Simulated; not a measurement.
# How long does r²SCAN take for Be3Co?

The system is a crystal of composition Be3Co. A relaxation of cell and atoms at the r²SCAN level (4 atoms, 6×6×6 k mesh) needed 32 s, on 1 thread of an Arm Neoverse V1. Every run below took under a minute.

Starting cell: 4 atoms, space group Fm-3m, edges of 3.698 Å, angles of 60°, 8.94 Å³ per atom. Relaxations of cell and atoms, computed with an electronic-structure code. Settings: a 6×6×6 k mesh.
- PBE (plane waves to 420 eV with PAW; no spin polarisation): 9.2 s on 1 thread of an Intel Xeon Platinum 8259CL (Cascade Lake); relaxed volume 8.31 Å³/atom, no gap
- r²SCAN (plane waves to 500 eV with PAW; spin-polarised; also populations): 32 s on 1 thread of an Arm Neoverse V1; relaxed volume 8.19 Å³/atom, no gap, net moment 0.08 μB

No ratio is drawn from the two times, since the runs differ in hardware and settings.

The r²SCAN run was launched with `dft run input.yaml --threads 1 --pin off --max-ram 3072MiB --backend cpu --events-out ev --progress --plain --runs-dir out`.

Each time is the wall time of a single run on a host shared with other jobs, which makes it rough. The times of the program are those of a development build of December 2026. Some runs may not have reached the lowest state. The results hold for the settings shown, and need not be converged.
